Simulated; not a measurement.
What r²SCAN and CCSD(T) cost for C4H2F2N2

C4H2F2N2 (SMILES Fc1cncnc1F) has 10 atoms, and is taken here as neutral and with spin multiplicity 1. A run at the CCSD(T)/def2-SVP level (122 basis functions) finished in 65 s, on 2 threads of an AMD EPYC (Zen 3). Every run below took under five minutes.

Neighbour distances: C–F 1.32 to 1.33 Å, C–N 1.31 to 1.34 Å, C–C 1.39 to 1.40 Å, C–H 1.10 Å. Single points, computed with an electronic-structure code. Each one ran with 2 threads of an AMD EPYC (Zen 3).

Method   Basis                       Energy (hartree)  Correlation energy (hartree)  Wall time  Notes
MP2      def2-TZVPP (276 functions)  −462.06476        −1.48955                      25 s       8 frozen orbitals
CCSD(T)  def2-SVP (122 functions)    −461.27565        −1.25026                      65 s       8 frozen orbitals

No ratio is drawn from the two times, since the runs differ in settings.

Another geometry was used too. Neighbour distances: C–F 1.33 to 1.34 Å, C–N 1.31 to 1.32 Å, C–C 1.39 to 1.40 Å, C–H 1.08 Å. Single point, computed with an electronic-structure code. Settings: def2-SVP (122 functions); no search from other starts. r²SCAN-D4 took 4.8 s on 2 threads of an AMD EPYC (Zen 3). Result: energy −462.22111 hartree, HOMO–LUMO gap 4.39 eV.

The CCSD(T)/def2-SVP run was launched with:
    dft run input.yaml --threads 2 --pin off --max-ram 5220MiB --events-out events.jsonl --progress --plain --runs-dir runs

Times are wall-clock times, each measured once on a shared host, where other jobs can slow it. The times of the program are those of a development build of December 2026. Unless noted, its times include a search for a lower state from other starts. The results hold for the settings shown, and need not be converged.
